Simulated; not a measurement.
# What PBE and CCSD(T) cost for Be2O3

Be2O3 has 5 atoms, and is taken here with a charge of −1 and with spin multiplicity 2. A run at the CCSD(T)/def2-TZVPD level (164 basis functions) finished in 6.6 min, on 4 threads of an Arm Neoverse V1, building on an earlier run. Every run below took under ten minutes.

Neighbour distances: O–O 1.53 Å, Be–O 1.46 to 1.50 Å, Be–Be 1.96 Å. Single points, computed with an electronic-structure code. Settings: def2-TZVPD (164 functions); unrestricted; no search from other starts; started from an earlier run. Each run used 4 threads of an Arm Neoverse V1.

| Method | Energy (hartree) | Correlation energy (hartree) | Wall time | Notes |
| --- | --- | --- | --- | --- |
| PBE-D4 | −255.07051 | – | 2.0 s |  |
| r²SCAN-D4 | −255.22497 | – | 3.8 s |  |
| PBE0-D4 | −255.05380 | – | 2.3 s |  |
| CCSD(T) | −254.90480 | −0.90223 | 6.6 min | 3 frozen orbitals |

No ratio to PBE-D4 is drawn for r²SCAN-D4, PBE0-D4 or CCSD(T), because of different settings or a start from an earlier run. The highest filled level lies above zero in at least one run, where the extra charge is then held only by the finite basis. The T1 diagnostic reaches 0.070, so coupled cluster is less dependable here than usual.

The CCSD(T) run was launched with `dft run in.yaml --threads 4 --pin off --events-out ev --progress --plain --max-ram 3916MiB`.

Times are wall-clock times, each measured once on a shared host, where other jobs can slow it. The program was a development build of December 2026, and later builds may differ in speed. The results hold for the settings shown, and need not be converged.
